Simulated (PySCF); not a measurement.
[The picture that belongs here is missing.]

C$_{4}$H$_{6}$. The HOMO at ±0.15 Å⁻³ᐟ² (blue and red are the two phases), seen across its widest extent.

Geometry: MMFF94s.

Level of theory: PySCF, PBE0/def2-SVP.

```xyz
10

C     2.2853    0.0719    0.1702
C     1.1274   -0.2460    0.1735
C    -0.2883   -0.6392    0.1788
C    -1.1814    0.5083   -0.2614
H     3.3129    0.3543    0.1673
H    -0.5795   -0.9615    1.1847
H    -0.4380   -1.4939   -0.4901
H    -2.2312    0.1986   -0.2516
H    -0.9326    0.8364   -1.2766
H    -1.0747    1.3711    0.4053
```

What is the character of this orbital?

By Hirshfeld shares it lies mainly on C1 (45 %), C2 (40 %) and C3 (5 %); π-bonding across C1–C2. Its energy is −7.63 eV.

Timing: the PBE0-D3(BJ)/def2-SVP geometry optimisation behind this (10 atoms in its input) took 22 s on one thread (processor not recorded).
